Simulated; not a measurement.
# The cost of calculations on C6H9Ga

C6H9Ga (SMILES C#CC1C[CH2][GaH][CH2]1) has 16 atoms, and is taken here as neutral and with spin multiplicity 1. A run at the r²SCAN-D4/def2-SVP level (161 basis functions) needed 2.7 s, on 4 threads of an Arm Neoverse V1. Every run below took under ten seconds.

Neighbour distances: Ga–C 2.05 Å, C–C 1.20 to 1.55 Å, Ga–H 1.61 Å, C–H 1.05 to 1.10 Å. Single points, computed with an electronic-structure code. Each one ran with 4 threads of an Arm Neoverse V1.

| Method | Basis | Energy (hartree) | Wall time | Notes |
| --- | --- | --- | --- | --- |
| r²SCAN-D4 | def2-SVP (161 functions) | −2158.24736 | 2.7 s | no search from other starts |
| HF | STO-3G (57 functions) | −2130.45495 | 0.68 s |  |

No cost ratio is given, since the runs differ in settings.

The r²SCAN-D4/def2-SVP run was launched with `dft run input.yaml --threads 4 --pin off --max-ram 7830MiB --events-out events.jsonl --progress --plain --runs-dir runs`.

Each time is the wall time of a single run on a shared host, where other jobs can slow it. The program was a development build of December 2026, and later builds may differ in speed. Unless noted, its times include a search for a lower state from other starts. Results belong to these settings; their convergence is not shown here.
